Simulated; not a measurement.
# What LDA and CCSD(T) cost for C2H2F2Si

C2H2F2Si (SMILES FC1=C(F)[SiH2]1) has 7 atoms, and is taken here as neutral and with spin multiplicity 1. A run at the CCSD(T)/def2-TZVPP level (194 basis functions) needed 32 s, on 2 threads of an Arm Neoverse V2.

Neighbour distances: Si–C 1.82 Å, C–F 1.32 Å, C–C 1.32 Å, Si–H 1.48 Å. Single points, run with an electronic-structure code. Each run used 2 threads of an Arm Neoverse V2.

| Method | Basis | Energy (hartree) | Correlation energy (hartree) | HOMO–LUMO gap (eV) | Dipole (D) | Wall time | Notes |
| --- | --- | --- | --- | --- | --- | --- | --- |
| LDA | def2-TZVPP (194 functions) | −563.49844 | – | 5.15 | – | 1.7 s |  |
| BLYP-D4 | def2-TZVPP (194 functions) | −566.59183 | – | 5.14 | – | 2.0 s |  |
| B97M-V | def2-TZVPP (194 functions) | −566.48000 | – | 5.68 | – | 8.5 s |  |
| r²SCAN-D4 | def2-TZVPP (194 functions) | −566.46975 | – | 5.70 | 1.57 | 5.5 s | also forces |
| HF | cc-pVDZ (84 functions) | −564.60751 | – | – | – | 1.2 s |  |
| BHLYP-D4 | def2-TZVPP (194 functions) | −566.50204 | – | 9.25 | – | 3.1 s |  |
| HSE06-D4 | def2-TZVPP (194 functions) | −566.20351 | – | 6.50 | – | 3.4 s |  |
| PBE0-D4 | def2-TZVPP (194 functions) | −566.22221 | – | 7.28 | – | 3.2 s |  |
| PBE-QIDH | def2-TZVPP (194 functions) | −566.08928 | – | – | – | 6.0 s | 9 frozen orbitals |
| MP2 | def2-QZVPP (358 functions) | −565.74174 | −0.98890 | – | – | 17 s | 9 frozen orbitals |
| RPA@PBE | def2-TZVPP (194 functions) | −566.09681 | −1.43327 | – | – | 5.0 s | 9 frozen orbitals |
| CCSD(T) | def2-TZVPP (194 functions) | −565.70179 | −0.97001 | – | – | 32 s | 9 frozen orbitals |

With matching settings and hardware, PBE-QIDH/def2-TZVPP took about 3.6 times as long as LDA/def2-TZVPP, RPA@PBE/def2-TZVPP about 3.0 times and CCSD(T)/def2-TZVPP about 19 times. No ratio to LDA/def2-TZVPP is drawn for r²SCAN-D4/def2-TZVPP or MP2/def2-QZVPP, since the runs differ in settings.

The CCSD(T)/def2-TZVPP run was launched with `dft run in.yaml --threads 2 --pin off --events-out ev --progress --plain --max-ram 4352MiB`.

Each time is the wall time of a single run on a shared host, where other jobs can slow it. The program was a development build of December 2026, and later builds may differ in speed. Unless noted, its times include a search for a lower state from other starts. The results hold for the settings shown, and need not be converged.
